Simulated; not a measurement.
# Nd at 3 levels of theory: results, times and hardware

The system is a crystal of composition Nd. A relaxation of cell and atoms at the r²SCAN level (2 atoms, 17×17×9 k mesh) took 3.3 min, on 2 threads of an Intel Xeon Platinum 8259CL (Cascade Lake).

Starting cell: 2 atoms, space group P6_3/mmc, edges of 3.660, 3.660 and 5.907 Å, angles of 90°, 90° and 120°, 34.26 Å³ per atom. Relaxations of cell and atoms, computed with an electronic-structure code. Settings: a 17×17×9 k mesh; no spin polarisation. Each run used 2 threads of an Intel Xeon Platinum 8259CL (Cascade Lake).
- PBE (plane waves to 420 eV with PAW (an earlier set)): 2.6 min; relaxed volume 20.58 Å³/atom, no gap
- PBEsol (plane waves to 420 eV with PAW (an earlier set)): 2.2 min; relaxed volume 19.04 Å³/atom, no gap
- r²SCAN (plane waves to 500 eV with PAW (an earlier set)): 3.3 min; relaxed volume 27.71 Å³/atom, no gap

No ratio to PBE is drawn for r²SCAN, since the runs differ in settings.

The r²SCAN run was launched with `dft run input.yaml --threads 2 --pin off --max-ram 6144MiB --backend cpu --events-out ev --progress --plain --runs-dir out`.

Times are wall-clock times, each measured once on a shared host, where other jobs can slow it. The program was a development build of December 2026, and later builds may differ in speed. The results hold for the settings shown, and need not be converged.
